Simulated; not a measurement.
# How long does CCSD(T) take for B2Cl4F2?

B2Cl4F2 (SMILES F[B-]1(Cl)[Cl+][B-](F)(Cl)[Cl+]1) has 8 atoms, and is taken here as neutral and with spin multiplicity 1. A run at the CCSD(T)/def2-SVP level (128 basis functions) finished in 17 s, on 4 threads of an Arm Neoverse V1. Every run below took under a minute.

Neighbour distances: B–Cl 1.76 to 1.98 Å, B–F 1.32 Å. Single points, run with an electronic-structure code. Hardware for each run: 4 threads of an Arm Neoverse V1.

| Method | Basis | Energy (hartree) | Correlation energy (hartree) | HOMO–LUMO gap (eV) | Wall time | Notes |
| --- | --- | --- | --- | --- | --- | --- |
| LDA | def2-TZVPP (292 functions) | −2082.88341 | – | 5.52 | 2.2 s |  |
| revPBE-D4 | def2-TZVPP (292 functions) | −2090.21603 | – | 5.66 | 3.8 s |  |
| B97M-V | def2-TZVPP (292 functions) | −2090.08725 | – | 6.41 | 16 s |  |
| r²SCAN-D4 | def2-TZVPP (292 functions) | −2090.38697 | – | 6.18 | 9.5 s | also forces |
| CAM-B3LYP-D4 | def2-TZVPP (292 functions) | −2090.59582 | – | 10.49 | 9.0 s |  |
| HSE06-D4 | def2-TZVPP (292 functions) | −2089.71946 | – | 7.20 | 8.5 s |  |
| PBE0-D4 | def2-TZVPP (292 functions) | −2089.76154 | – | 7.99 | 8.0 s |  |
| PBE-QIDH | def2-TZVPP (292 functions) | −2089.39093 | – | – | 12 s | 24 frozen orbitals |
| MP2 | def2-TZVPP (292 functions) | −2088.11191 | −1.46821 | – | 8.0 s | 24 frozen orbitals |
| RPA@PBE | def2-TZVPP (292 functions) | −2088.84039 | −2.29465 | – | 10 s | 24 frozen orbitals |
| CCSD(T) | def2-SVP (128 functions) | −2086.87805 | −1.16084 | – | 17 s | 24 frozen orbitals |

At the same numerical settings on the same kind of machine, PBE-QIDH/def2-TZVPP took about 5.4 times as long as LDA/def2-TZVPP, MP2/def2-TZVPP about 3.6 times and RPA@PBE/def2-TZVPP about 4.5 times. No ratio to LDA/def2-TZVPP is drawn for r²SCAN-D4/def2-TZVPP or CCSD(T)/def2-SVP, since the runs differ in settings.

The CCSD(T)/def2-SVP run was launched with `dft run in.yaml --threads 4 --pin off --events-out ev --progress --plain --max-ram 11315MiB`.

Times are wall-clock times, each measured once on a shared host, where other jobs can slow it. The times of the program are those of a development build of December 2026. Unless noted, its times include a search for a lower state from other starts. Results belong to these settings; their convergence is not shown here.
